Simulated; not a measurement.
What PBE and CCSDT(Q) cost for GaSiHO

GaSiHO has 4 atoms, and is taken here as neutral and with spin multiplicity 3, which need not be its ground state. A run at the CCSDT(Q)/cc-pVDZ level (64 basis functions) needed 3.3 min, on 1 thread of an Arm Neoverse V1. Every run below took under five minutes.

Neighbour distances: Ga–O 1.82 Å, Si–O 1.63 Å, Si–H 1.50 Å. Single points, run with an electronic-structure code. Each one ran with 1 thread of an Arm Neoverse V1.

Method    Basis                   Energy (hartree)  Correlation energy (hartree)  Wall time  Notes
BLYP      cc-pVDZ (64 functions)  −2290.17692       –                             3.9 s      unrestricted
PBE       cc-pVDZ (64 functions)  −2289.59234       –                             3.6 s      unrestricted
r²SCAN    cc-pVDZ (64 functions)  −2290.03437       –                             10 s       unrestricted
HF        cc-pVDZ (64 functions)  −2287.59225       –                             3.2 s      unrestricted
B3LYP     cc-pVDZ (64 functions)  −2290.17900       –                             4.0 s      unrestricted
PBE0      cc-pVDZ (64 functions)  −2289.65232       –                             4.1 s      unrestricted
ωB97M-V   cc-pVDZ (64 functions)  −2289.96133       –                             21 s       unrestricted
B2PLYP    cc-pVDZ (64 functions)  −2289.50600       –                             4.2 s      20 frozen orbitals; unrestricted
MP2       6-31G* (71 functions)   −2287.60312       −0.28116                      3.3 s      20 frozen orbitals; restricted open-shell
RPA@PBE   cc-pVDZ (64 functions)  −2288.04116       −0.50156                      6.0 s      20 frozen orbitals; unrestricted
CCSD(T)   cc-pVDZ (64 functions)  −2287.91624       −0.32400                      13 s       20 frozen orbitals; unrestricted
CCSDT     6-31G (53 functions)    −2287.44146       −0.20793                      44 s       20 frozen orbitals; unrestricted
CCSDT(Q)  cc-pVDZ (64 functions)  −2287.91824       −0.32598                      3.3 min    20 frozen orbitals; unrestricted

No ratio to PBE/cc-pVDZ is drawn for the higher levels, because of different settings or searches for a lower state. CCSDT(Q)/cc-pVDZ lies 2.00 millihartree below CCSD(T)/cc-pVDZ.

The CCSDT(Q)/cc-pVDZ run was launched with:
    dft run in.yaml --threads 1 --pin off --events-out ev --progress --plain --max-ram 2393MiB

Times are wall-clock times, each measured once on a host shared with other jobs, which makes it rough. The program was a development build of December 2026, and later builds may differ in speed. Unless noted, its times include a search for a lower state from other starts. Results belong to these settings; their convergence is not shown here.
